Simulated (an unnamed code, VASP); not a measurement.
MgHg2O3: PBEsol and r²SCAN

The system is a crystal of composition MgHg2O3. A relaxation of cell and atoms at the r²SCAN+rVV10 level (6 atoms, 12×12×4 k mesh) took 2.9 min in the unnamed code, on 2 threads of an AMD EPYC 7R13 (Zen 3).

Starting cell: 6 atoms, space group P3m1, edges of 3.418, 3.418 and 9.034 Å, angles of 90°, 90° and 120°, 15.23 Å³ per atom. Relaxation of cell and atoms, run with the unnamed code. Further output: fields on a grid. Settings: plane waves to 500 eV with PAW; a 12×12×4 k mesh; no spin polarisation. r²SCAN+rVV10 took 2.9 min on 2 threads of an AMD EPYC 7R13 (Zen 3). Result: relaxed volume 15.08 Å³/atom, no gap.

The cell is the same as at the start above. Single point with forces and stress, computed with VASP 6.6.1. Settings: plane waves to 600 eV with PAW (Hg, Mg, O); a 6×6×2 k mesh; no spin polarisation; PBEsol. Result: no gap, pressure 0.8 GPa, largest force 0.117 eV/Å.

The r²SCAN+rVV10 run was launched with:
    dft run input.yaml --threads 2 --pin off --max-ram 29491MiB --backend cpu --events-out ev --progress --plain --runs-dir out

Each time is the wall time of a single run on a host shared with other jobs, which makes it rough. The unnamed code was a development build of December 2026, and later builds may differ in speed. Results belong to these settings; their convergence is not shown here.
